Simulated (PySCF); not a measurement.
# C6H7NO at 2 levels of theory: results, times and hardware

C6H7NO (SMILES O=CNC=C1C=CC1) has 15 atoms, and is taken here as neutral and with spin multiplicity 1. An NMR calculation at the PBE0/pcSseg-1 level (171 basis functions) took 36 s in PySCF, on 1 thread of an Arm Neoverse N1. Every run below took under a minute.

Neighbour distances include: C–O 1.20 Å, C–N 1.36 to 1.39 Å, C–C 1.33 to 1.52 Å, N–H 1.01 Å. NMR calculations, run with PySCF 2.14.0 (with in-house routines). Settings: pcSseg-1 (171 functions); density fitting. Hardware for each run: 1 thread of an Arm Neoverse N1.

| Method | Mean C shielding (ppm) | Mean H shielding (ppm) | HOMO–LUMO gap (eV) | Wall time | Notes |
| --- | --- | --- | --- | --- | --- |
| PBE0 | 66.7 | 25.86 | 5.31 | 36 s | also field gradients |
| WP04 | 52.8 | 26.08 | 4.40 | 36 s | continuum solvent, acetone |

No cost ratio is given, since the runs differ in settings.

Each time is the wall time of a single run on a shared host, where other jobs can slow it. Results belong to these settings; their convergence is not shown here.
